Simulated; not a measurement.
# The cost of calculations on GeSiH2BrF

GeSiH2BrF (SMILES F[Si][GeH2][Br]) has 6 atoms, and is taken here as neutral and with spin multiplicity 1. A run at the r²SCAN-D4/def2-SVP level (106 basis functions) finished in 1.7 s, on 2 threads of an Intel Xeon at 2.7 GHz. Every run below took under ten seconds.

Neighbour distances: Ge–Br 2.35 Å, Ge–Si 2.40 Å, Si–F 1.63 Å, Ge–H 1.54 to 1.55 Å. Single points, run with an electronic-structure code. Hardware for each run: 2 threads of an Intel Xeon at 2.7 GHz.

| Method | Basis | Energy (hartree) | Wall time | Notes |
| --- | --- | --- | --- | --- |
| r²SCAN-D4 | def2-SVP (106 functions) | −5040.91310 | 1.7 s | no search from other starts |
| HF | STO-3G (52 functions) | −4981.25282 | 0.43 s |  |

No cost ratio is given, since the runs differ in settings.

The r²SCAN-D4/def2-SVP run was launched with `dft run input.yaml --threads 2 --pin off --max-ram 4350MiB --events-out events.jsonl --progress --plain --runs-dir runs`.

Each time is the wall time of a single run on a host shared with other jobs, which makes it rough. The times of the program are those of a development build of December 2026. Unless noted, its times include a search for a lower state from other starts. The results hold for the settings shown, and need not be converged.
